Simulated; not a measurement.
CH6BrNSi3 at 3 levels of theory: results, times and hardware

CH6BrNSi3 (SMILES N#C[SiH2][SiH2][SiH2]Br) has 12 atoms, and is taken here as neutral and with spin multiplicity 1. A run at the CCSD(T)/def2-SVP level (144 basis functions) needed 61 s, on 2 threads of an Intel Xeon at 2.5 GHz (Skylake/Cascade Lake). Every run below took under five minutes.

Neighbour distances include: Si–Br 2.26 Å, Si–Si 2.36 Å, Si–C 1.87 Å, C–N 1.16 Å. Single points, computed with an electronic-structure code. Hardware for each run: 2 threads of an Intel Xeon at 2.5 GHz (Skylake/Cascade Lake).

Method   Basis                       Energy (hartree)  Correlation energy (hartree)  Wall time  Notes
MP2      def2-TZVPP (320 functions)  −3536.11723       −0.97349                      38 s       26 frozen orbitals
CCSD(T)  def2-SVP (144 functions)    −3535.29484       −0.88665                      61 s       26 frozen orbitals

No cost ratio is given, since the runs differ in settings.

Another geometry was used too. Neighbour distances include: Si–Br 2.24 Å, Si–Si 2.32 to 2.33 Å, Si–C 1.87 Å, C–N 1.15 Å. Single point, computed with an electronic-structure code. Settings: def2-SVP (144 functions); no search from other starts. r²SCAN-D4 took 5.1 s on 2 threads of an Intel Xeon at 2.5 GHz (Skylake/Cascade Lake). Result: energy −3538.32823 hartree, HOMO–LUMO gap 5.33 eV.

The CCSD(T)/def2-SVP run was launched with:
    dft run input.yaml --threads 2 --pin off --max-ram 5220MiB --events-out events.jsonl --progress --plain --runs-dir runs

Times are wall-clock times, each measured once on a shared host, where other jobs can slow it. The program was a development build of December 2026, and later builds may differ in speed. Unless noted, its times include a search for a lower state from other starts. The results hold for the settings shown, and need not be converged.
